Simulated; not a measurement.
# AlB2 at 10 levels of theory: results, times and hardware

AlB2 has 3 atoms, and is taken here with a charge of +1 and with spin multiplicity 5, which need not be its ground state. A run at the B2PLYP/def2-QZVPP level (184 basis functions) took 2.3 min, on 1 thread of an Arm Neoverse V2. Every run below took under five minutes.

Neighbour distances: Al–B 1.99 to 2.20 Å. Single points, computed with an electronic-structure code. Settings: unrestricted.

| Method | Basis | Energy (hartree) | Correlation energy (hartree) | Wall time | Hardware | Notes |
| --- | --- | --- | --- | --- | --- | --- |
| BLYP | def2-QZVPP (184 functions) | −291.52856 | – | 36 s | 1 thread, Arm Neoverse V2 |  |
| PBE | def2-QZVPP (184 functions) | −291.32071 | – | 30 s | 1 thread, Arm Neoverse V2 |  |
| B97M-V | def2-QZVPP (184 functions) | −291.50021 | – | 1.9 min | 1 thread, Arm Neoverse V2 |  |
| r²SCAN | def2-QZVPP (184 functions) | −291.47995 | – | 2.2 min | 1 thread, Arm Neoverse V2 |  |
| HF | def2-QZVPP (184 functions) | −290.78385 | – | 61 s | 1 thread, Arm Neoverse V2 |  |
| B3LYP | def2-QZVPP (184 functions) | −291.55040 | – | 66 s | 1 thread, Arm Neoverse V2 |  |
| PBE0 | def2-QZVPP (184 functions) | −291.34079 | – | 58 s | 1 thread, Arm Neoverse V2 |  |
| ωB97M-V | def2-QZVPP (184 functions) | −291.47589 | – | 94 s | 1 thread, Arm Neoverse V2 |  |
| B2PLYP | def2-QZVPP (184 functions) | −291.35408 | – | 2.3 min | 1 thread, Arm Neoverse V2 | 7 frozen orbitals |
| RPA@PBE | cc-pVDZ (46 functions) | −291.01938 | −0.31922 | 6.0 s | 1 thread, AMD EPYC 7R13 (Zen 3) | 7 frozen orbitals |

No ratio to PBE/def2-QZVPP is drawn for the higher levels, because of different hardware or settings or searches for a lower state.

The B2PLYP/def2-QZVPP run was launched with `dft run in.yaml --threads 1 --pin off --events-out ev --progress --plain --max-ram 2393MiB`.

Times are wall-clock times, each measured once on a host shared with other jobs, which makes it rough. The program was a development build of December 2026, and later builds may differ in speed. Unless noted, its times include a search for a lower state from other starts. The results hold for the settings shown, and need not be converged.
